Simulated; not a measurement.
# How long does HSE06 take for Zn8F16?

The system is a slab of composition Zn8F16. A run at the HSE06 level (24 atoms, 4×4×1 k mesh) took 14 min, on 8 threads of an Intel Xeon at 2.5 GHz (Skylake/Cascade Lake).

Cell: 24 atoms, edges of 4.792, 5.755 and 23.571 Å, angles of 90°. Single points with fields on a grid, run with an electronic-structure code. Settings: plane waves to 420 eV with PAW (an earlier set); no spin polarisation. Each one ran with 8 threads of an Intel Xeon at 2.5 GHz (Skylake/Cascade Lake).
- PBE (10×8×1 mesh; also forces): 1.9 min; gap 3.20 eV
- HSE06 (4×4×1 mesh): 14 min; gap 5.55 eV

No ratio is drawn from the two times, since the runs differ in settings.

Another structure of this composition, at the start: 24 atoms, edges of 3.118, 4.687 and 32.249 Å, angles of 90°. Relaxation of the atoms, computed with an electronic-structure code. Further output: fields on a grid. Settings: plane waves to 500 eV with PAW (an earlier set); a 10×8×1 k mesh; no spin polarisation. r²SCAN+rVV10 took 5.7 min on 4 threads of an Intel Xeon 6975P-C (Granite Rapids). Result: gap 4.24 eV.

The HSE06 run was launched with `dft run input.yaml --threads 8 --pin off --max-ram 22528MiB --backend cpu --events-out ev --progress --plain --runs-dir out`.

Each time is the wall time of a single run on a shared host, where other jobs can slow it. The times of the program are those of a development build of December 2026. Gaps lie between the cell's highest filled and lowest empty level on the k mesh. Results belong to these settings; their convergence is not shown here.
